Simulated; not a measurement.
What PBE and CCSD(T) cost for NiS2

NiS2 has 3 atoms, and is taken here as neutral and with spin multiplicity 3, which need not be its ground state. A run at the CCSD(T)/def2-TZVPP level (148 basis functions) needed 37 s, on 4 threads of an Arm Neoverse V1, building on an earlier run.

Neighbour distances: Ni–S 2.15 Å, S–S 2.03 Å. Single points, run with an electronic-structure code. Settings: unrestricted; no search from other starts. Each one ran with 4 threads of an Arm Neoverse V1.

Method      Basis                       Energy (hartree)  Correlation energy (hartree)  Wall time  Notes
PBE-D4      def2-TZVP (119 functions)   −2304.21254       –                             1.6 s      started from an earlier run
B97M-V      def2-TZVP (119 functions)   −2304.23409       –                             18 s       started from an earlier run
r²SCAN-D4   def2-TZVP (119 functions)   −2304.70194       –                             4.5 s      started from an earlier run
HF          STO-3G (36 functions)       −2276.62980       –                             0.65 s
BHLYP-D4    def2-TZVP (119 functions)   −2304.68099       –                             4.4 s      started from an earlier run
HSE06-D4    def2-TZVP (119 functions)   −2304.22339       –                             3.4 s      started from an earlier run
r²SCAN0-D4  def2-TZVP (119 functions)   −2304.62127       –                             7.0 s      started from an earlier run
B2PLYP      def2-TZVP (119 functions)   −2304.28241       –                             4.7 s      15 frozen orbitals; started from an earlier run
MP2         def2-TZVP (119 functions)   −2302.87453       −0.97313                      2.9 s      15 frozen orbitals; started from an earlier run
RPA@PBE     def2-TZVP (119 functions)   −2303.18729       −1.44821                      2.4 s      15 frozen orbitals; started from an earlier run
CCSD(T)     def2-TZVPP (148 functions)  −2303.02088       −1.11641                      37 s       15 frozen orbitals; started from an earlier run

No ratio to PBE-D4/def2-TZVP is drawn for the higher levels, because of different settings or a start from an earlier run. ⟨S²⟩ of the unrestricted determinant reaches 3.05, against 2.00 for a pure spin state. The T1 diagnostic reaches 0.047, so coupled cluster is less dependable here than usual.

The CCSD(T)/def2-TZVPP run was launched with:
    dft run in.yaml --threads 4 --pin off --events-out ev --progress --plain --max-ram 3916MiB

Each time is the wall time of a single run on a host shared with other jobs, which makes it rough. The program was a development build of December 2026, and later builds may differ in speed. The results hold for the settings shown, and need not be converged.
